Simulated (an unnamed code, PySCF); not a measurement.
# What BLYP and CCSD(T) cost for C4H7Cl

C4H7Cl (SMILES CC=CCCl) has 12 atoms, and is taken here as neutral and with spin multiplicity 1. A run at the CCSD(T)/def2-TZVPP level (264 basis functions) finished in 2.7 min in the unnamed code, on 4 threads of an Arm Neoverse V1.

Neighbour distances: C–Cl 1.80 Å, C–C 1.33 to 1.49 Å, C–H 1.09 Å. Single points, run with the unnamed code. Each one ran with 4 threads of an Arm Neoverse V1.

| Method | Basis | Energy (hartree) | Correlation energy (hartree) | HOMO–LUMO gap (eV) | Dipole (D) | Wall time | Notes |
| --- | --- | --- | --- | --- | --- | --- | --- |
| BLYP-D4 | def2-TZVPP (264 functions) | −616.82471 | – | 5.10 | – | 1.9 s |  |
| revPBE-D4 | def2-TZVPP (264 functions) | −616.79107 | – | 5.14 | – | 1.9 s |  |
| B97M-V | def2-TZVPP (264 functions) | −616.77950 | – | 5.65 | – | 8.5 s |  |
| r²SCAN-D4 | def2-TZVPP (264 functions) | −616.76523 | – | 5.54 | 2.43 | 4.4 s | also forces |
| HSE06-D4 | def2-TZVPP (264 functions) | −616.53657 | – | 6.50 | – | 3.1 s |  |
| LC-ωPBE | def2-TZVPP (264 functions) | −616.66354 | – | 12.31 | – | 2.4 s |  |
| PBE0-D4 | def2-TZVPP (264 functions) | −616.55451 | – | 7.28 | – | 2.8 s |  |
| B2PLYP | def2-TZVPP (264 functions) | −616.61427 | – | – | – | 5.5 s | 9 frozen orbitals |
| MP2 | def2-QZVPP (508 functions) | −616.04455 | −0.92266 | – | – | 24 s | 9 frozen orbitals |
| RPA@PBE | def2-TZVPP (264 functions) | −616.48549 | −1.43299 | – | – | 4.9 s | 9 frozen orbitals |
| CCSD(T) | def2-TZVPP (264 functions) | −616.05538 | −0.95350 | – | – | 2.7 min | 9 frozen orbitals |

With matching settings and hardware, B2PLYP/def2-TZVPP took about 2.8 times as long as BLYP-D4/def2-TZVPP, RPA@PBE/def2-TZVPP about 2.5 times and CCSD(T)/def2-TZVPP about 82 times. No ratio to BLYP-D4/def2-TZVPP is drawn for r²SCAN-D4/def2-TZVPP or MP2/def2-QZVPP, since the runs differ in settings.

Another geometry was used too. Neighbour distances: C–Cl 1.81 Å, C–C 1.33 to 1.49 Å, C–H 1.08 to 1.09 Å. NMR calculations, run with PySCF 2.14.0 (with in-house routines). Settings: density fitting. Each run used 1 thread of an Intel Xeon 6975P-C (Granite Rapids).

| Method | Basis | Mean C shielding (ppm) | Mean H shielding (ppm) | HOMO–LUMO gap (eV) | Notes |
| --- | --- | --- | --- | --- | --- |
| OPBE | pcSseg-1 (127 functions) | 107.3 | 27.90 | 5.05 |  |
| PBE0 | IGLO-III (254 functions) | 101.7 | 28.03 | 7.07 | also field gradients |

The CCSD(T)/def2-TZVPP run was launched with `dft run in.yaml --threads 4 --pin off --events-out ev --progress --plain --max-ram 10444MiB`.

Each time is the wall time of a single run on a shared host, where other jobs can slow it. The times of the unnamed code are those of a development build of December 2026. Unless noted, its times include a search for a lower state from other starts. The results hold for the settings shown, and need not be converged.
